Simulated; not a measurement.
# Timings for SiHOBr2F: BLYP, CCSD(T) and more

SiHOBr2F (SMILES O[Si](F)(Br)Br) has 6 atoms, and is taken here as neutral and with spin multiplicity 1. A run at the CCSD(T)/def2-TZVPP level (214 basis functions) finished in 2.8 min, on 4 threads of an Arm Neoverse V2. Every run below took under five minutes.

Neighbour distances: Si–Br 2.18 to 2.20 Å, Si–F 1.58 Å, Si–O 1.61 Å, O–H 0.96 Å. Single points, run with an electronic-structure code. Hardware for each run: 4 threads of an Arm Neoverse V2.

| Method | Basis | Energy (hartree) | Correlation energy (hartree) | HOMO–LUMO gap (eV) | Dipole (D) | Wall time | Notes |
| --- | --- | --- | --- | --- | --- | --- | --- |
| BLYP-D4 | def2-TZVPP (214 functions) | −5613.83058 | – | 6.02 | – | 1.9 s |  |
| revPBE-D4 | def2-TZVPP (214 functions) | −5613.23479 | – | 6.19 | – | 1.8 s |  |
| B97M-V | def2-TZVPP (214 functions) | −5612.73176 | – | 7.02 | – | 7.0 s |  |
| r²SCAN-D4 | def2-TZVPP (214 functions) | −5613.66355 | – | 6.90 | 1.67 | 4.2 s | also forces |
| HF | def2-TZVPP (214 functions) | −5608.97430 | – | – | 1.78 | 3.3 s | also forces |
| HSE06-D4 | def2-TZVPP (214 functions) | −5612.90033 | – | 7.63 | – | 3.3 s |  |
| PBE0-D4 | def2-TZVPP (214 functions) | −5612.90511 | – | 8.40 | – | 3.0 s |  |
| r²SCANh-D4 | def2-TZVPP (214 functions) | −5613.65108 | – | 7.69 | – | 5.5 s |  |
| PBE-QIDH | def2-TZVPP (214 functions) | −5612.18112 | – | – | – | 5.0 s | 25 frozen orbitals |
| MP2 | def2-QZVPP (392 functions) | −5610.92962 | −1.83852 | – | – | 17 s | 25 frozen orbitals |
| RPA@PBE | def2-TZVPP (214 functions) | −5610.61108 | −1.70738 | – | – | 4.1 s | 25 frozen orbitals |
| CCSD(T) | def2-TZVPP (214 functions) | −5610.17179 | −1.19739 | – | – | 2.8 min | 25 frozen orbitals |

On like hardware and at like settings, PBE-QIDH/def2-TZVPP took about 2.6 times as long as BLYP-D4/def2-TZVPP, RPA@PBE/def2-TZVPP about 2.2 times and CCSD(T)/def2-TZVPP about 88 times. No ratio to BLYP-D4/def2-TZVPP is drawn for r²SCAN-D4/def2-TZVPP or MP2/def2-QZVPP, since the runs differ in settings.

Neighbour distances at the start: Si–Br 2.20 to 2.22 Å, Si–F 1.63 Å, Si–O 1.65 Å, O–H 0.97 Å. Geometry optimisations, run with an electronic-structure code.

| Method | Basis | Energy (hartree) | Dipole (D) | Wall time | Hardware |
| --- | --- | --- | --- | --- | --- |
| r²SCAN-D4 | def2-SVP (115 functions) | −5612.71266 | 1.79 | 81 s | 1 thread, Arm Neoverse V2 |
| PBE0-D4 | def2-TZVP (201 functions) | −5612.90332 | 1.68 | 47 s | 4 threads, Arm Neoverse V2 |

No cost ratio is given, since the runs differ in hardware and settings.

The CCSD(T)/def2-TZVPP run was launched with `dft run in.yaml --threads 4 --pin off --events-out ev --progress --plain --max-ram 10444MiB`.

Times are wall-clock times, each measured once on a shared host, where other jobs can slow it. The program was a development build of December 2026, and later builds may differ in speed. Unless noted, its times include a search for a lower state from other starts. Results belong to these settings; their convergence is not shown here.
